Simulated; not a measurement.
# How long does HSE06 take for Si129?

The system is a supercell of composition Si129. A run at the HSE06 level (129 atoms, 1×1×1 shifted k mesh) took 78 s, on one NVIDIA GB300 GPU and 8 threads of an Arm Neoverse V2. Every run below took under five minutes.

Cell: 129 atoms, edges of 15.366 Å, angles of 60°, 19.89 Å³ per atom. Single point with forces, populations and analysis of states, computed with an electronic-structure code. Settings: plane waves to 420 eV with PAW; a 1×1×1 shifted k mesh; no spin polarisation; symmetry off. HSE06 took 78 s on one NVIDIA GB300 GPU and 8 threads of an Arm Neoverse V2. Result: largest force 0.369 eV/Å.

At one k point in this cell, the results of HSE06 may be off.

Starting cell: 129 atoms, edges of 15.366 Å, angles of 60°, 19.89 Å³ per atom. Its atoms' positions may differ from those above. Relaxation of the atoms, computed with an electronic-structure code. Further output: populations. Settings: plane waves to 420 eV with PAW; a 1×1×1 shifted k mesh; no spin polarisation; symmetry off. PBEsol took 19 s on one NVIDIA GB300 GPU and 8 threads of an Arm Neoverse V2. Result: gap 0.41 eV.

The HSE06 run was launched with `dft run in.yaml --threads 8 --pin off --max-ram 118750MiB --runs-dir r --events-out ev --progress --plain --backend cuda --devices 0,`.

Times are wall-clock times, each measured once on a host shared with other jobs, which makes it rough. Other jobs may have used the GPU too. The program was a development build of December 2026, and later builds may differ in speed. Gaps lie between the cell's highest filled and lowest empty level on the k mesh. Results belong to these settings; their convergence is not shown here.
